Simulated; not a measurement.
# MnO2: results and run times by method

The system is a crystal of composition MnO2. A relaxation of cell and atoms at the r²SCAN level (6 atoms, 9×7×5 k mesh) finished in 4.3 min, on 2 threads of an Arm Neoverse V1.

Starting cell: 6 atoms, space group Pmmn, edges of 2.904, 3.845 and 6.164 Å, angles of 90°, 11.47 Å³ per atom. Relaxations of cell and atoms, run with an electronic-structure code.
- PBE (plane waves to 420 eV with PAW; 12×10×6 mesh; no spin polarisation; also fields on a grid): 9.2 min on 1 thread of an Arm Neoverse V2; relaxed volume 11.93 Å³/atom, no gap
- r²SCAN (plane waves to 500 eV with PAW; 9×7×5 mesh; spin-polarised): 4.3 min on 2 threads of an Arm Neoverse V1; relaxed volume 10.58 Å³/atom, gap 0.14 eV, net moment 6.00 μB

No cost ratio is given, since the runs differ in hardware and settings.

The r²SCAN run was launched with `dft run input.yaml --threads 2 --pin off --max-ram 5632MiB --backend cpu --events-out ev --progress --plain --runs-dir out`.

Each time is the wall time of a single run on a host shared with other jobs, which makes it rough. The times of the program are those of a development build of December 2026. With spin, its times can include a search for a lower state. Gaps are read on the k mesh, which can miss the band edges. Some runs may not have reached the lowest state. Results belong to these settings; their convergence is not shown here.
